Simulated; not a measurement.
How long does PBE0 take for C2H11NSi3?

C2H11NSi3 (SMILES [SiH3]CC([SiH3])=N[SiH3]) has 17 atoms, and is taken here as neutral and with spin multiplicity 1. A geometry optimisation at the PBE0-D4/STO-3G level (53 basis functions) finished in 43 s, on 1 thread of an AMD EPYC 9R45 (Zen 5). Every run below took under five minutes.

Neighbour distances at the start include: Si–N 1.75 Å, Si–C 1.83 to 2.00 Å, C–N 1.28 Å, C–C 1.52 Å. Geometry optimisations, computed with an electronic-structure code.

Method   Basis                  Energy (hartree)  Dipole (D)  Wall time  Hardware
PBE-D4   6-31G (88 functions)   −1005.21949       0.96        2.9 min    1 thread, Arm Neoverse V1
PBE0-D4  STO-3G (53 functions)  −993.83139        1.32        43 s       1 thread, AMD EPYC 9R45 (Zen 5)

No ratio is drawn from the two times, since the runs differ in hardware and settings.

The PBE0-D4/STO-3G run was launched with:
    dft run input.yaml --threads 1 --pin off --max-ram 2048MiB --backend cpu --events-out ev --progress --plain --runs-dir out

Times are wall-clock times, each measured once on a host shared with other jobs, which makes it rough. The times of the program are those of a development build of December 2026. Unless noted, its times include a search for a lower state from other starts. Results belong to these settings; their convergence is not shown here.
